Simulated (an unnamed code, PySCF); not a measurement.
# The cost of calculations on C4H4BF3O

C4H4BF3O (SMILES O=C1CC(F)C1B(F)F) has 13 atoms, and is taken here as neutral and with spin multiplicity 1. A run at the CCSD(T)/def2-SVP level (146 basis functions) needed 59 s in the unnamed code, on 4 threads of an Arm Neoverse V1.

Neighbour distances include: C–F 1.37 Å, C–O 1.19 Å, B–F 1.32 Å, C–C 1.53 to 1.56 Å. Single points, run with the unnamed code. Each run used 4 threads of an Arm Neoverse V1.

| Method | Basis | Energy (hartree) | Correlation energy (hartree) | Wall time | Notes |
| --- | --- | --- | --- | --- | --- |
| MP2 | def2-TZVPP (335 functions) | −553.69957 | −1.69785 | 16 s | 9 frozen orbitals |
| CCSD(T) | def2-SVP (146 functions) | −552.74640 | −1.41079 | 59 s | 9 frozen orbitals |

No cost ratio is given, since the runs differ in settings.

Another geometry was used too. Neighbour distances include: C–F 1.37 Å, C–O 1.19 Å, B–F 1.31 to 1.32 Å, C–C 1.51 to 1.55 Å. NMR calculation with field gradients, run with PySCF 2.14.0 (with in-house routines). Settings: pcSseg-1 (173 functions); density fitting; PBE0. Result: mean C shielding 85.8 ppm, mean H shielding 27.58 ppm, HOMO–LUMO gap 6.59 eV.

Neighbour distances include: C–F 1.37 Å, C–O 1.19 Å, B–F 1.31 to 1.32 Å, C–C 1.51 to 1.55 Å. Single point, run with the unnamed code. Settings: def2-SVP (146 functions); no search from other starts. r²SCAN-D4 took 2.3 s on 4 threads of an Arm Neoverse V1. Result: energy −553.84547 hartree.

The CCSD(T)/def2-SVP run was launched with `dft run input.yaml --threads 4 --pin off --max-ram 7830MiB --events-out events.jsonl --progress --plain --runs-dir runs`.

Times are wall-clock times, each measured once on a shared host, where other jobs can slow it. The unnamed code was a development build of December 2026, and later builds may differ in speed. Unless noted, its times include a search for a lower state from other starts. Results belong to these settings; their convergence is not shown here.
